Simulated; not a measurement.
# How long does CCSD(T) take for CB2Si?

CB2Si (SMILES B1=C2[Si]B12) has 4 atoms, and is taken here as neutral and with spin multiplicity 1. A run at the CCSD(T)/def2-TZVPP level (135 basis functions) took 11 s, on 1 thread of an Arm Neoverse V1. Every run below took under a minute.

Neighbour distances: Si–C 1.86 Å, B–Si 1.99 Å, B–C 1.40 to 1.59 Å, B–B 1.55 Å. Single points, computed with an electronic-structure code. Hardware for each run: 1 thread of an Arm Neoverse V1.

| Method | Basis | Energy (hartree) | Correlation energy (hartree) | HOMO–LUMO gap (eV) | Dipole (D) | Wall time | Notes |
| --- | --- | --- | --- | --- | --- | --- | --- |
| PBE0 | def2-TZVPD (154 functions) | −376.88010 | – | 3.28 | 0.28 | 5.1 s | also forces |
| CCSD(T) | def2-TZVPP (135 functions) | −376.45772 | −0.48249 | – | – | 11 s | 8 frozen orbitals |

No ratio is drawn from the two times, since the runs differ in settings.

Another geometry was used too. Neighbour distances: Si–C 1.88 Å, B–Si 1.93 Å, B–C 1.42 to 1.84 Å, B–B 1.52 Å. Single point, run with an electronic-structure code. Settings: def2-SVP (60 functions); no search from other starts. r²SCAN-D4 took 1.5 s on 1 thread of an Arm Neoverse V1. Result: energy −376.83059 hartree.

The CCSD(T)/def2-TZVPP run was launched with `dft run input.yaml --threads 1 --pin off --max-ram 2610MiB --events-out events.jsonl --progress --plain --runs-dir runs`.

Times are wall-clock times, each measured once on a shared host, where other jobs can slow it. The times of the program are those of a development build of December 2026. Unless noted, its times include a search for a lower state from other starts. Results belong to these settings; their convergence is not shown here.
